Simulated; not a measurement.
Timings for C3H6GeO2: r²SCAN, CCSD(T) and more

C3H6GeO2 has 12 atoms, and is taken here as neutral and with spin multiplicity 1. A run at the CCSD(T)/def2-SVP level (132 basis functions) needed 25 s, on 4 threads of an Arm Neoverse V1. Every run below took under a minute.

Neighbour distances include: Ge–O 1.82 Å, Ge–C 2.01 to 2.41 Å, C–O 1.21 to 1.44 Å, C–C 1.49 to 1.55 Å. Single points, computed with an electronic-structure code. Each one ran with 4 threads of an Arm Neoverse V1.

Method   Basis                       Energy (hartree)  Correlation energy (hartree)  Wall time  Notes
MP2      def2-TZVPP (287 functions)  −2343.47622       −1.20829                      7.2 s      14 frozen orbitals
CCSD(T)  def2-SVP (132 functions)    −2342.74668       −1.06172                      25 s       14 frozen orbitals

No cost ratio is given, since the runs differ in settings.

Another geometry was used too. Neighbour distances include: Ge–O 1.80 Å, Ge–C 2.03 to 2.42 Å, C–O 1.20 to 1.44 Å, C–C 1.47 to 1.53 Å. Single point, computed with an electronic-structure code. Settings: def2-SVP (132 functions); no search from other starts. r²SCAN-D4 took 2.0 s on 4 threads of an Arm Neoverse V1. Result: energy −2344.73252 hartree.

The CCSD(T)/def2-SVP run was launched with:
    dft run input.yaml --threads 4 --pin off --max-ram 7830MiB --events-out events.jsonl --progress --plain --runs-dir runs

Times are wall-clock times, each measured once on a host shared with other jobs, which makes it rough. The program was a development build of December 2026, and later builds may differ in speed. Unless noted, its times include a search for a lower state from other starts. The results hold for the settings shown, and need not be converged.
